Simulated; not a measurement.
C3H3Si: results and run times by method

C3H3Si has 7 atoms, and is taken here with a charge of −1 and with spin multiplicity 1. A geometry optimisation at the PBE0-D4/def2-TZVPD level (181 basis functions) finished in 36 s, on 2 threads of an Intel Xeon 6975P-C (Granite Rapids).

Neighbour distances at the start: Si–C 1.67 to 1.94 Å, C–C 1.34 Å, C–H 1.10 to 1.12 Å. Geometry optimisation, run with an electronic-structure code. Settings: def2-TZVPD (181 functions). PBE0-D4 took 36 s on 2 threads of an Intel Xeon 6975P-C (Granite Rapids). Result: energy −405.24328 hartree.

Neighbour distances at the start: Si–C 1.73 to 1.89 Å, C–C 1.34 Å, C–H 1.06 to 1.09 Å. Geometry optimisation, run with an electronic-structure code. Settings: def2-SVPD (108 functions). PBE-D4 took 11 s on 2 threads of an Intel Xeon 6975P-C (Granite Rapids). Result: energy −404.96578 hartree.

The PBE0-D4/def2-TZVPD run was launched with:
    dft run in.yaml --threads 2 --pin off --events-out ev --progress --plain --max-ram 4352MiB

Times are wall-clock times, each measured once on a host shared with other jobs, which makes it rough. The times of the program are those of a development build of December 2026. Unless noted, its times include a search for a lower state from other starts. Results belong to these settings; their convergence is not shown here.
